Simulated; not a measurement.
# Timings for Pt4Sn: PBE, RPA@PBE and more

Pt4Sn has 5 atoms, and is taken here with a charge of −1 and with spin multiplicity 2. A run at the RPA@PBE/def2-TZVPD level (228 basis functions) finished in 39 s, on 4 threads of an Arm Neoverse V2, building on an earlier run. Every run below took under five minutes.

Neighbour distances: Pt–Pt 2.41 to 2.62 Å, Pt–Sn 2.63 to 2.66 Å. Single points, computed with an electronic-structure code. Settings: def2-TZVPD (228 functions); unrestricted; no search from other starts; core potential; started from an earlier run. Each one ran with 4 threads of an Arm Neoverse V2.

| Method | Energy (hartree) | Correlation energy (hartree) | Wall time | Notes |
| --- | --- | --- | --- | --- |
| PBE-D4 | −692.13937 | – | 37 s | also forces |
| B97M-V | −691.82351 | – | 3.1 min |  |
| r²SCAN-D4 | −692.21219 | – | 97 s |  |
| PBE0-D4 | −691.86457 | – | 59 s |  |
| r²SCANh-D4 | −692.07507 | – | 2.1 min |  |
| MP2 | −689.32974 | −2.22165 | 2.3 min | 4 frozen orbitals |
| RPA@PBE | −689.78737 | −2.87226 | 39 s | 4 frozen orbitals |

No ratio to PBE-D4 is drawn for the higher levels, since the runs differ in settings. ⟨S²⟩ of the unrestricted determinant reaches 1.99, against 0.75 for a pure spin state.

The RPA@PBE run was launched with `dft run in.yaml --threads 4 --pin off --events-out ev --progress --plain --max-ram 4787MiB`.

Each time is the wall time of a single run on a shared host, where other jobs can slow it. The program was a development build of December 2026, and later builds may differ in speed. Results belong to these settings; their convergence is not shown here.
